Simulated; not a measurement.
# What PBEsol and HSE06 cost for Ti25O48

The system is a supercell of composition Ti25O48 with a charge of +2 per cell. A run at the HSE06 level (73 atoms, 1×1×1 shifted k mesh) finished in 54 s, on one NVIDIA H100 GPU and 2 threads of an AMD EPYC 7R13 (Zen 3). Every run below took under a minute.

Cell: 73 atoms, edges of 9.183, 9.183 and 8.817 Å, angles of 90°, 10.18 Å³ per atom. Single point with forces, populations and analysis of states, run with an electronic-structure code. Settings: plane waves to 420 eV with PAW; a 1×1×1 shifted k mesh; no spin polarisation; symmetry off. HSE06 took 54 s on one NVIDIA H100 GPU and 2 threads of an AMD EPYC 7R13 (Zen 3). Result: gap 1.01 eV, largest force 1.017 eV/Å.

The forces show that the atoms are well away from equilibrium.

Starting cell: 73 atoms, edges of 9.183, 9.183 and 8.817 Å, angles of 90°, 10.18 Å³ per atom. Its atoms' positions may differ from those above. Relaxation of the atoms, computed with an electronic-structure code. Further output: populations. Settings: plane waves to 420 eV with PAW; a 1×1×1 shifted k mesh; no spin polarisation; symmetry off. PBEsol took 47 s on one NVIDIA H100 GPU and 2 threads of an AMD EPYC 7R13 (Zen 3). Result: gap 0.20 eV.

The HSE06 run was launched with `dft run in.yaml --threads 2 --pin off --max-ram 30400MiB --runs-dir r --events-out ev --progress --plain --backend cuda --devices 0, --max-vram 18GiB`.

Times are wall-clock times, each measured once on a shared host, where other jobs can slow it. Other jobs may have used the GPU too. The program was a development build of December 2026, and later builds may differ in speed. Gaps lie between the cell's highest filled and lowest empty level on the k mesh. The 1×1×1 mesh is coarse, and a denser one would cost more. Results belong to these settings; their convergence is not shown here.
